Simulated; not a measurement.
# BN2H6 at 2 levels of theory: results, times and hardware

BN2H6 has 9 atoms, and is taken here as neutral and with spin multiplicity 2. A geometry optimisation at the CAM-B3LYP/def2-SVP level (72 basis functions) took 22 s, on 4 threads of an Intel Xeon Platinum 8259CL (Cascade Lake).

Neighbour distances at the start: B–N 1.40 Å, N–H 1.01 to 1.02 Å, H–H 0.72 Å. No bond of normal length joins BN2H4 and H2, which come within 2.40 Å. Geometry optimisation, run with an electronic-structure code. Settings: def2-SVP (72 functions); unrestricted. CAM-B3LYP took 22 s on 4 threads of an Intel Xeon Platinum 8259CL (Cascade Lake). Result: energy −137.76491 hartree, dipole 1.78 D.

Neighbour distances at the start: B–N 1.41 Å, N–H 1.01 to 1.02 Å, H–H 0.72 Å. No bond of normal length joins BN2H4 and H2, which come within 2.39 Å. Geometry optimisation, computed with an electronic-structure code. Settings: 6-31G* (57 functions); unrestricted. PBE took 30 s on 1 thread of an Arm Neoverse V2. Result: energy −137.73808 hartree, dipole 2.07 D.

The CAM-B3LYP/def2-SVP run was launched with `dft run input.yaml --threads 4 --pin off --max-ram 5120MiB --backend cpu --events-out ev --progress --plain --runs-dir out`.

Each time is the wall time of a single run on a host shared with other jobs, which makes it rough. The program was a development build of December 2026, and later builds may differ in speed. Unless noted, its times include a search for a lower state from other starts. Results belong to these settings; their convergence is not shown here.
